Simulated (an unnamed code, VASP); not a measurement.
# PbSnP2 at 2 levels of theory: results, times and hardware

The system is a crystal of composition PbSnP2. A relaxation of cell and atoms at the r²SCAN+rVV10 level (4 atoms, 6×6×4 k mesh) finished in 11 min in VASP, with 1 MPI rank on an AMD EPYC (Zen 5).

Starting cell: 4 atoms, space group P4/mmm, edges of 3.980, 3.980 and 5.573 Å, angles of 90°, 22.07 Å³ per atom. Relaxation of cell and atoms, run with VASP 6.6.1. Settings: plane waves to 550 eV with PAW (P, Pb_d, Sn_d); a 6×6×4 k mesh; no spin polarisation. r²SCAN+rVV10 took 11 min with 1 MPI rank on an AMD EPYC (Zen 5). Result: relaxed volume 22.36 Å³/atom, no gap.

The time of r²SCAN+rVV10 includes a first relaxation with PBE, which took 2.1 min.

Starting cell: 4 atoms, space group P4/mmm, edges of 4.436, 4.436 and 6.277 Å, angles of 90°, 30.88 Å³ per atom. Relaxation of cell and atoms, computed with the unnamed code. Settings: plane waves to 420 eV with PAW; a 6×6×4 k mesh; no spin polarisation; PBEsol. Result: relaxed volume 22.07 Å³/atom, no gap.

Each step of the r²SCAN+rVV10 run was launched with `mpirun -np 1 vasp_std > vasp.out`.

Each time is the wall time of a single run on a shared host, where other jobs can slow it. The results hold for the settings shown, and need not be converged.
